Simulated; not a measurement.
# ZnSnH3Cl at 2 levels of theory: results, times and hardware

ZnSnH3Cl has 6 atoms, and is taken here as neutral and with spin multiplicity 1. A run at the r²SCAN-D4/def2-SVP level (90 basis functions) took 1.6 s, on 2 threads of an Intel Xeon Platinum 8259CL (Cascade Lake). Every run below took under ten seconds.

Neighbour distances: Zn–Sn 2.57 Å, Sn–Cl 2.39 Å, Sn–H 1.87 Å. No bond of normal length joins ZnSnHCl, H and H, which come within 0.82 Å. Single points, run with an electronic-structure code. Hardware for each run: 2 threads of an Intel Xeon Platinum 8259CL (Cascade Lake).
- r²SCAN-D4 (def2-SVP, 90 functions; no search from other starts; core potential): 1.6 s; energy −2455.31853 hartree, HOMO–LUMO gap 2.31 eV
- HF (STO-3G, 57 functions): 6.3 s; energy −8176.84615 hartree

No cost ratio is given, since the runs differ in settings.

The r²SCAN-D4/def2-SVP run was launched with `dft run input.yaml --threads 2 --pin off --max-ram 4350MiB --events-out events.jsonl --progress --plain --runs-dir runs`.

Times are wall-clock times, each measured once on a shared host, where other jobs can slow it. The times of the program are those of a development build of December 2026. Unless noted, its times include a search for a lower state from other starts. The results hold for the settings shown, and need not be converged.
